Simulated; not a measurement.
# Timings for CH2BF3O2Se: PBE, CCSD(T) and more

CH2BF3O2Se (SMILES OB(O)[Se]C(F)(F)F) has 10 atoms, and is taken here as neutral and with spin multiplicity 1. A run at the CCSD(T)/def2-TZVPP level (293 basis functions) took 9.0 s, on one NVIDIA H100 GPU and 2 threads of an AMD EPYC 7R13 (Zen 3). Every run below took under ten seconds.

Neighbour distances include: C–Se 1.97 Å, B–Se 1.98 Å, C–F 1.33 Å, B–O 1.35 to 1.36 Å. Single points, run with an electronic-structure code. Hardware for each run: one NVIDIA H100 GPU and 2 threads of an AMD EPYC 7R13 (Zen 3).

| Method | Basis | Energy (hartree) | Correlation energy (hartree) | HOMO–LUMO gap (eV) | Dipole (D) | Wall time | Notes |
| --- | --- | --- | --- | --- | --- | --- | --- |
| PBE-D4 | def2-TZVPP (293 functions) | −2915.18518 | – | 4.77 | 2.71 | 3.0 s | also forces |
| r²SCAN-D4 | def2-TZVPP (293 functions) | −2915.82107 | – | 5.33 | 2.79 | 3.4 s | also forces |
| B3LYP-D4 | def2-TZVPP (293 functions) | −2916.10276 | – | 6.37 | 2.93 | 2.3 s | also forces |
| PBE0-D4 | def2-TZVPP (293 functions) | −2915.26003 | – | 6.91 | – | 3.2 s |  |
| ωB97X-V | def2-TZVPP (293 functions) | −2915.66669 | – | 11.36 | – | 2.6 s |  |
| B2PLYP | def2-TZVPP (293 functions) | −2915.36952 | – | – | – | 2.7 s | 16 frozen orbitals |
| MP2 | def2-QZVPP (548 functions) | −2914.20549 | −2.17120 | – | – | 4.5 s | 16 frozen orbitals |
| CCSD(T) | def2-TZVPP (293 functions) | −2913.77469 | −1.81016 | – | – | 9.0 s | 16 frozen orbitals |

No ratio to PBE-D4/def2-TZVPP is drawn for the higher levels, because of different settings or a GPU on a shared host.

The CCSD(T)/def2-TZVPP run was launched with `dft run in.yaml --threads 2 --pin off --events-out ev --progress --plain --max-ram 22528MiB --backend cuda --devices 0, --max-vram 18GiB`.

Times are wall-clock times, each measured once on a shared host, where other jobs can slow it. Other jobs may have used the GPU too. The times of the program are those of a development build of December 2026. Unless noted, its times include a search for a lower state from other starts. Results belong to these settings; their convergence is not shown here.
